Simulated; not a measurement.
# The cost of calculations on C4H9Cl3Sn

C4H9Cl3Sn (SMILES C[C](C)(C)[Sn]([Cl])([Cl])[Cl]) has 17 atoms, and is taken here as neutral and with spin multiplicity 1. A run at the CCSD(T)/def2-TZVPP level (426 basis functions) took 31 s, on one NVIDIA H100 GPU and 4 threads of an AMD EPYC 7R13 (Zen 3). Every run below took under a minute.

Neighbour distances: Sn–Cl 2.32 Å, Sn–C 2.17 Å, C–C 1.52 Å, C–H 1.09 to 1.10 Å. Single points, computed with an electronic-structure code. Settings: core potential. Each one ran with one NVIDIA H100 GPU and 4 threads of an AMD EPYC 7R13 (Zen 3).

| Method | Basis | Energy (hartree) | Correlation energy (hartree) | HOMO–LUMO gap (eV) | Dipole (D) | Wall time | Notes |
| --- | --- | --- | --- | --- | --- | --- | --- |
| BLYP-D4 | def2-TZVPP (426 functions) | −1752.87762 | – | 4.15 | – | 6.0 s |  |
| revPBE-D4 | def2-TZVPP (426 functions) | −1752.79102 | – | 4.25 | – | 6.5 s |  |
| B97M-V | def2-TZVPP (426 functions) | −1752.66081 | – | 4.79 | – | 9.0 s |  |
| r²SCAN-D4 | def2-TZVPP (426 functions) | −1752.90481 | – | 4.65 | 4.42 | 9.0 s | also forces |
| HSE06-D4 | def2-TZVPP (426 functions) | −1752.34341 | – | 5.47 | – | 6.5 s |  |
| PBE0-D4 | def2-TZVPP (426 functions) | −1752.37892 | – | 6.22 | – | 7.0 s |  |
| r²SCAN0-D4 | def2-TZVPP (426 functions) | −1752.85557 | – | 6.50 | – | 3.5 s |  |
| PBE-QIDH | def2-TZVPP (426 functions) | −1751.90098 | – | – | – | 5.5 s | 23 frozen orbitals |
| MP2 | def2-QZVPP (790 functions) | −1750.77425 | −1.91132 | – | – | 7.0 s | 23 frozen orbitals |
| RPA@PBE | def2-TZVPP (426 functions) | −1751.26532 | −2.54838 | – | – | 5.5 s | 23 frozen orbitals |
| CCSD(T) | def2-TZVPP (426 functions) | −1750.55128 | −1.73645 | – | – | 31 s | 23 frozen orbitals |

No ratio to BLYP-D4/def2-TZVPP is drawn for the higher levels, because of different settings or a GPU on a shared host.

The CCSD(T)/def2-TZVPP run was launched with `dft run in.yaml --threads 4 --pin off --events-out ev --progress --plain --max-ram 66560MiB --backend cuda --devices 0, --max-vram 37GiB`.

Times are wall-clock times, each measured once on a host shared with other jobs, which makes it rough. Other jobs may have used the GPU too. The program was a development build of December 2026, and later builds may differ in speed. Unless noted, its times include a search for a lower state from other starts. The results hold for the settings shown, and need not be converged.
